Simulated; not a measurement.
# How long does CCSD(T) take for MgGaNH5O?

MgGaNH5O has 9 atoms, and is taken here as neutral and with spin multiplicity 2. A run at the CCSD(T)/def2-SVP level (103 basis functions) needed 55 s, on 2 threads of an Arm Neoverse V1. Every run below took under a minute.

Neighbour distances include: Mg–Ga 2.91 Å, Ga–O 1.99 Å, Ga–N 1.85 Å, Mg–O 1.93 Å. Single points, computed with an electronic-structure code. Settings: unrestricted. Each run used 2 threads of an Arm Neoverse V1.

| Method | Basis | Energy (hartree) | Correlation energy (hartree) | Dipole (D) | Wall time | Notes |
| --- | --- | --- | --- | --- | --- | --- |
| PBE0 | def2-TZVPD (211 functions) | −2257.52496 | – | 1.58 | 14 s | also forces |
| MP2 | def2-TZVPP (212 functions) | −2256.10695 | −0.89589 | – | 9.0 s | 12 frozen orbitals |
| CCSD(T) | def2-SVP (103 functions) | −2255.38063 | −0.65277 | – | 55 s | 12 frozen orbitals |

No ratio to PBE0/def2-TZVPD is drawn for MP2/def2-TZVPP or CCSD(T)/def2-SVP, since the runs differ in settings.

The CCSD(T)/def2-SVP run was launched with `dft run input.yaml --threads 2 --pin off --max-ram 4350MiB --events-out events.jsonl --progress --plain --runs-dir runs`.

Times are wall-clock times, each measured once on a shared host, where other jobs can slow it. The program was a development build of December 2026, and later builds may differ in speed. Unless noted, its times include a search for a lower state from other starts. The results hold for the settings shown, and need not be converged.
